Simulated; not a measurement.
# How long does r²SCAN take for ZnAlNH?

ZnAlNH (SMILES [NH-][Al+][Zn]) has 4 atoms, and is taken here as neutral and with spin multiplicity 2. A run at the r²SCAN-D4/def2-SVP level (68 basis functions) took 5.4 s, on 1 thread of an Intel Xeon Platinum 8259CL (Cascade Lake). Every run below took under a minute.

Neighbour distances: Zn–Al 2.76 Å, Al–N 1.70 Å, N–H 1.01 Å. Single points, run with an electronic-structure code. Settings: unrestricted. Each run used 1 thread of an Intel Xeon Platinum 8259CL (Cascade Lake).
- r²SCAN-D4 (def2-SVP, 68 functions; no search from other starts): 5.4 s; energy −2076.65511 hartree
- HF (STO-3G, 33 functions): 24 s; energy −2050.71922 hartree

No cost ratio is given, since the runs differ in settings. ⟨S²⟩ of the unrestricted determinant reaches 2.77, against 0.75 for a pure spin state.

The r²SCAN-D4/def2-SVP run was launched with `dft run input.yaml --threads 1 --pin off --max-ram 2610MiB --events-out events.jsonl --progress --plain --runs-dir runs`.

Times are wall-clock times, each measured once on a shared host, where other jobs can slow it. The times of the program are those of a development build of December 2026. Unless noted, its times include a search for a lower state from other starts. The results hold for the settings shown, and need not be converged.
